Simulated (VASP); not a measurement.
# What PBE and r²SCAN cost for Au2CdZn

The system is a crystal of composition Au2CdZn. A run at the r²SCAN level (4 atoms, 4×4×2 k mesh) needed 53 s in VASP, with 1 MPI rank on an Intel Xeon Platinum 8488C (Sapphire Rapids). Every run below took under a minute.

Cell: 4 atoms, space group P4/mmm, edges of 3.153, 3.153 and 6.940 Å, angles of 90°, 17.25 Å³ per atom. Single points with forces and stress, computed with VASP 6.6.1. Settings: a 4×4×2 k mesh; no spin polarisation.

| Method | Basis | Gap (eV) | Pressure (GPa) | Largest force (eV/Å) | Wall time | Hardware | Notes |
| --- | --- | --- | --- | --- | --- | --- | --- |
| LDA | PAW (Au, Cd, Zn), 500 eV | none | −7.7 | 0.306 | 16 s | 1 MPI rank, AMD EPYC 7R13 (Zen 3) |  |
| PBE-D4 | PAW (Au, Cd, Zn), 500 eV | none | −0.7 | 0.015 | 16 s | 1 MPI rank, Intel Xeon Platinum 8375C (Ice Lake) | also fields on a grid |
| r²SCAN | PAW (Au, Cd, Zn), 550 eV | none | 0.3 | 0.028 | 53 s | 1 MPI rank, Intel Xeon Platinum 8488C (Sapphire Rapids) |  |

No ratio to PBE-D4 is drawn for r²SCAN, since the runs differ in hardware and settings. The time of r²SCAN includes a first step with PBE, which took 14 s. A busy host probably lengthened the runs of LDA and r²SCAN.

Each step of the r²SCAN run was launched with `mpirun -np 1 vasp_std > vasp.out`.

Times are wall-clock times, each measured once on a shared host, where other jobs can slow it. The 4×4×2 mesh is coarse, and a denser one would cost more. Results belong to these settings; their convergence is not shown here.
